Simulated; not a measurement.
How long does r²SCAN take for CH2AlISi?

CH2AlISi (SMILES I[Si-]1[CH2][Al+]1) has 6 atoms, and is taken here as neutral and with spin multiplicity 1. A run at the r²SCAN-D4/def2-SVP level (86 basis functions) needed 3.6 s, on 1 thread of an Arm Neoverse V1. Every run below took under ten seconds.

Neighbour distances include: Si–I 2.62 Å, Al–Si 2.54 Å, Si–C 1.91 Å, Al–C 2.06 Å. Single points, computed with an electronic-structure code. Each one ran with 1 thread of an Arm Neoverse V1.

Method     Basis                    Energy (hartree)  Wall time  Notes
r²SCAN-D4  def2-SVP (86 functions)  −868.72346        3.6 s      no search from other starts; core potential
HF         STO-3G (52 functions)    −7413.81047       0.76 s

No cost ratio is given, since the runs differ in settings.

The r²SCAN-D4/def2-SVP run was launched with:
    dft run input.yaml --threads 1 --pin off --max-ram 2610MiB --events-out events.jsonl --progress --plain --runs-dir runs

Each time is the wall time of a single run on a host shared with other jobs, which makes it rough. The program was a development build of December 2026, and later builds may differ in speed. Unless noted, its times include a search for a lower state from other starts. The results hold for the settings shown, and need not be converged.
